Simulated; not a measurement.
# The cost of calculations on BSi2H2ClF2

BSi2H2ClF2 (SMILES B[Si](F)=[Si](F)Cl) has 8 atoms, and is taken here as neutral and with spin multiplicity 1. A run at the r²SCAN-D4/def2-SVP level (106 basis functions) took 1.3 s, on 2 threads of an Intel Xeon 6975P-C (Granite Rapids).

Neighbour distances include: Si–Cl 2.03 Å, Si–Si 2.24 Å, Si–F 1.64 to 1.65 Å, B–Si 1.90 Å. Single points, run with an electronic-structure code. Each run used 2 threads of an Intel Xeon 6975P-C (Granite Rapids).

| Method | Basis | Energy (hartree) | HOMO–LUMO gap (eV) | Wall time | Notes |
| --- | --- | --- | --- | --- | --- |
| r²SCAN-D4 | def2-SVP (106 functions) | −1264.29385 | 1.51 | 1.3 s | no search from other starts |
| HF | STO-3G (44 functions) | −1247.37354 | – | 0.18 s |  |

No cost ratio is given, since the runs differ in settings.

The r²SCAN-D4/def2-SVP run was launched with `dft run input.yaml --threads 2 --pin off --max-ram 4350MiB --events-out events.jsonl --progress --plain --runs-dir runs`.

Times are wall-clock times, each measured once on a shared host, where other jobs can slow it. The program was a development build of December 2026, and later builds may differ in speed. Unless noted, its times include a search for a lower state from other starts. The results hold for the settings shown, and need not be converged.
